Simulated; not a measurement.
# How long does CCSD(T) take for Al2SnH2O?

Al2SnH2O has 6 atoms, and is taken here as neutral and with spin multiplicity 1. A run at the CCSD(T)/def2-SVP level (86 basis functions) finished in 12 s, on 1 thread of an Arm Neoverse V1. Every run below took under a minute.

Neighbour distances: Al–Sn 2.86 Å, Al–Al 2.84 Å, Al–O 1.76 Å, Al–H 1.60 Å. Single points, computed with an electronic-structure code. Settings: core potential. Each one ran with 1 thread of an Arm Neoverse V1.
- PBE0 (def2-TZVPD, 200 functions; also forces): 16 s; energy −775.40725 hartree, HOMO–LUMO gap 2.28 eV, dipole 1.93 D
- MP2 (def2-TZVPP, 193 functions; 15 frozen orbitals): 12 s; energy −774.02577 hartree, correlation energy −0.68354 hartree
- CCSD(T) (def2-SVP, 86 functions; 15 frozen orbitals): 12 s; energy −773.50453 hartree, correlation energy −0.43559 hartree

No ratio to PBE0/def2-TZVPD is drawn for MP2/def2-TZVPP or CCSD(T)/def2-SVP, since the runs differ in settings.

Another geometry was used too. Neighbour distances: Al–Sn 2.68 Å, Al–Al 2.79 Å, Al–O 1.70 Å, Al–H 1.55 Å. Single point, run with an electronic-structure code. Settings: def2-SVP (86 functions); no search from other starts; core potential. r²SCAN-D4 took 2.9 s on 1 thread of an Arm Neoverse V1. Result: energy −775.42411 hartree.

The CCSD(T)/def2-SVP run was launched with `dft run input.yaml --threads 1 --pin off --max-ram 2610MiB --events-out events.jsonl --progress --plain --runs-dir runs`.

Each time is the wall time of a single run on a host shared with other jobs, which makes it rough. The program was a development build of December 2026, and later builds may differ in speed. Unless noted, its times include a search for a lower state from other starts. The results hold for the settings shown, and need not be converged.
